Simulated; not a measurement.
# C3H6O4S at 2 levels of theory: results, times and hardware

C3H6O4S (SMILES CCS(=O)(=O)OC=O) has 14 atoms, and is taken here as neutral and with spin multiplicity 3, which need not be its ground state. A run at the PBE0/def2-SVPD level (227 basis functions) finished in 13 s, on 4 threads of an Arm Neoverse V1. Every run below took under a minute.

Neighbour distances include: S–O 1.45 to 1.73 Å, C–S 1.80 Å, C–O 1.20 to 1.36 Å, C–C 1.52 Å. Single point, computed with an electronic-structure code. Settings: def2-SVPD (227 functions); unrestricted. PBE0 took 13 s on 4 threads of an Arm Neoverse V1. Result: energy −815.77955 hartree.

Another geometry was used too. Neighbour distances include: S–O 1.42 to 1.70 Å, C–S 1.80 Å, C–O 1.19 to 1.32 Å, C–C 1.51 Å. Single point, run with an electronic-structure code. Settings: def2-SVP (146 functions); unrestricted; no search from other starts. r²SCAN-D4 took 4.5 s on 4 threads of an Arm Neoverse V1. Result: energy −816.08884 hartree.

The PBE0/def2-SVPD run was launched with `dft run input.yaml --threads 4 --pin off --max-ram 7830MiB --events-out events.jsonl --progress --plain --runs-dir runs`.

Times are wall-clock times, each measured once on a host shared with other jobs, which makes it rough. The program was a development build of December 2026, and later builds may differ in speed. Unless noted, its times include a search for a lower state from other starts. Results belong to these settings; their convergence is not shown here.
